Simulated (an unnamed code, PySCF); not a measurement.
# How long does B3LYP take for C3H8SSi2?

C3H8SSi2 (SMILES CS[SiH2]C#C[SiH3]) has 14 atoms, and is taken here as neutral and with spin multiplicity 1. An NMR calculation at the B3LYP/pcSseg-1 level (163 basis functions) finished in 13 s in PySCF, on 1 thread of an Arm Neoverse V2.

Neighbour distances include: Si–S 2.16 Å, C–S 1.82 Å, Si–C 1.85 Å, C–C 1.21 Å. Single points, computed with the unnamed code. Each run used 4 threads of an Arm Neoverse V1.

| Method | Basis | Energy (hartree) | Notes |
| --- | --- | --- | --- |
| r²SCAN-D4 | def2-SVP (136 functions) | −1095.72626 | no search from other starts |
| HF | STO-3G (50 functions) | −1081.23969 |  |

Neighbour distances include: Si–S 2.16 Å, C–S 1.82 Å, Si–C 1.85 Å, C–C 1.21 Å. NMR calculation, computed with PySCF 2.14.0 (with in-house routines). Settings: pcSseg-1 (163 functions); density fitting. B3LYP took 13 s on 1 thread of an Arm Neoverse V2. Result: mean C shielding 100.8 ppm, mean H shielding 28.22 ppm, HOMO–LUMO gap 5.58 eV.

The r²SCAN-D4/def2-SVP run was launched with `dft run input.yaml --threads 4 --pin off --max-ram 7830MiB --events-out events.jsonl --progress --plain --runs-dir runs`.

Times are wall-clock times, each measured once on a shared host, where other jobs can slow it. The unnamed code was a development build of December 2026. The results hold for the settings shown, and need not be converged.
